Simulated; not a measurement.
# How long does HSE06 take for CuGa26As27?

The system is a supercell of composition CuGa26As27 with a charge of −2 per cell. A run at the HSE06 level (54 atoms, 1×1×1 shifted k mesh) finished in 24 s, on one NVIDIA H100 GPU and 4 threads of an AMD EPYC 7R13 (Zen 3), building on an earlier run. Every run below took under a minute.

Cell: 54 atoms, edges of 12.017 Å, angles of 60°, 22.72 Å³ per atom. Single points with forces, run with an electronic-structure code. Settings: no spin polarisation. Each run used one NVIDIA H100 GPU and 4 threads of an AMD EPYC 7R13 (Zen 3).

| Method | Basis | k mesh | Gap (eV) | Largest force (eV/Å) | Wall time | Notes |
| --- | --- | --- | --- | --- | --- | --- |
| PBE | PAW (an earlier set), 420 eV | 2×2×2 shifted | 0.78 | 0.005 | 9.3 s | started from an earlier run; also populations and analysis of states |
| r²SCAN | PAW (an earlier set), 500 eV | 2×2×2 shifted | 1.08 | 0.143 | 6.7 s |  |
| HSE06 | PAW (an earlier set), 420 eV | 1×1×1 shifted | – | 0.471 | 24 s | started from an earlier run; also populations and analysis of states |

No ratio to PBE is drawn for r²SCAN or HSE06, since the runs differ in settings. At one k point in this cell, the results of HSE06 may be off.

Times are wall-clock times, each measured once on a host shared with other jobs, which makes it rough. Other jobs may have used the GPU too. The program was a development build of December 2026, and later builds may differ in speed. Gaps lie between the cell's highest filled and lowest empty level on the k mesh. The results hold for the settings shown, and need not be converged.
